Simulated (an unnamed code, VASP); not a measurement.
# How long does HSE06 take for Lu2AsP?

The system is a crystal of composition Lu2AsP. A run at the HSE06 level (4 atoms, 4×4×2 k mesh) finished in 20 min in VASP, with 4 MPI ranks on an AMD EPYC 9R14 (Zen 4).

Cell: 4 atoms, space group P4/mmm, edges of 3.961, 3.961 and 5.597 Å, angles of 90°, 21.95 Å³ per atom. Single points with forces and stress, computed with VASP 6.6.1. Settings: no spin polarisation.
- PBE (plane waves to 600 eV with PAW (As, Lu, P); 4×4×2 mesh; also fields on a grid): 39 s with 1 MPI rank on an Intel Xeon; no gap, pressure 1.0 GPa
- r²SCAN (plane waves to 520 eV with PAW (As, Lu, P); 6×6×4 mesh): 2.7 min with 1 MPI rank on an Intel Xeon 6975P-C (Granite Rapids); no gap, pressure 0.4 GPa
- HSE06 (plane waves to 520 eV with PAW (As, Lu, P); 4×4×2 mesh): 20 min with 4 MPI ranks on an AMD EPYC 9R14 (Zen 4); no gap, pressure 1.0 GPa

No ratio to PBE is drawn for r²SCAN or HSE06, since the runs differ in hardware and settings. The times of r²SCAN and HSE06 include a first step with PBE, which took 38 s and 14 s.

Starting cell: 4 atoms, space group P4/mmm, edges of 3.967, 3.967 and 5.615 Å, angles of 90°, 22.09 Å³ per atom. Relaxation of cell and atoms, computed with the unnamed code. Settings: plane waves to 500 eV with PAW; a 6×6×4 k mesh; no spin polarisation; r²SCAN. Result: relaxed volume 21.95 Å³/atom, no gap.

Each step of the HSE06 run was launched with `mpirun -np 4 vasp_std > vasp.out`.

Each time is the wall time of a single run on a host shared with other jobs, which makes it rough. The 4×4×2 mesh is coarse, and a denser one would cost more. Results belong to these settings; their convergence is not shown here.
